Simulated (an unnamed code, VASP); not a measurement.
# Rb2KScF6 at 4 levels of theory: results, times and hardware

The system is a crystal of composition Rb2KScF6. A run at the HSE06 level (10 atoms, 4×4×4 k mesh) took 1.7 min in the unnamed code, on one NVIDIA H100 GPU and 2 threads of an AMD EPYC 7R13 (Zen 3).

Cell: 10 atoms, space group Fm-3m, edges of 6.378 Å, angles of 60°, 18.35 Å³ per atom. Single points with forces and stress, run with the unnamed code. Settings: no spin polarisation.

| Method | Basis | k mesh | Gap (eV) | Pressure (GPa) | Largest force (eV/Å) | Wall time | Hardware | Notes |
| --- | --- | --- | --- | --- | --- | --- | --- | --- |
| PBE | PAW, 420 eV | 6×6×6 | 6.64 | 2.2 | 0.127 | 6.3 s | 2 threads, AMD EPYC 7R13 (Zen 3) | also bands on a path and fields on a grid |
| r²SCAN | PAW, 500 eV | 4×4×4 | 7.44 | 0.0 | 0.001 | 5.8 s | 2 threads, Arm Neoverse V1 |  |
| HSE06 | PAW, 420 eV | 4×4×4 | 8.68 | 0.9 | 0.074 | 1.7 min | 1 × NVIDIA H100 + 2 threads, AMD EPYC 7R13 (Zen 3) | also bands on a path |
| PBE0 | PAW, 420 eV | 4×4×4 | 9.45 | 0.8 | 0.074 | 1.8 min | 1 × NVIDIA H100 + 2 threads, AMD EPYC 7R13 (Zen 3) | also bands on a path and fields on a grid |

No ratio to PBE is drawn for r²SCAN, HSE06 or PBE0, since the runs differ in hardware and settings.

Starting cell: 10 atoms, space group Fm-3m, edges of 6.377 Å, angles of 60°, 18.34 Å³ per atom. Relaxation of cell and atoms, computed with VASP 6.6.1. Settings: plane waves to 600 eV with PAW (F, K_sv, Rb_sv, Sc_sv); a 6×6×6 k mesh; no spin polarisation; r²SCAN. Result: relaxed volume 18.35 Å³/atom, gap 7.44 eV.

Each step of the r²SCAN (VASP) run was launched with `mpirun -np 1 vasp_std > vasp.out`.

Times are wall-clock times, each measured once on a host shared with other jobs, which makes it rough. Other jobs may have used the GPU too. The unnamed code was a development build of December 2026, and later builds may differ in speed. Gaps are read on the k mesh, which can miss the band edges. The results hold for the settings shown, and need not be converged.
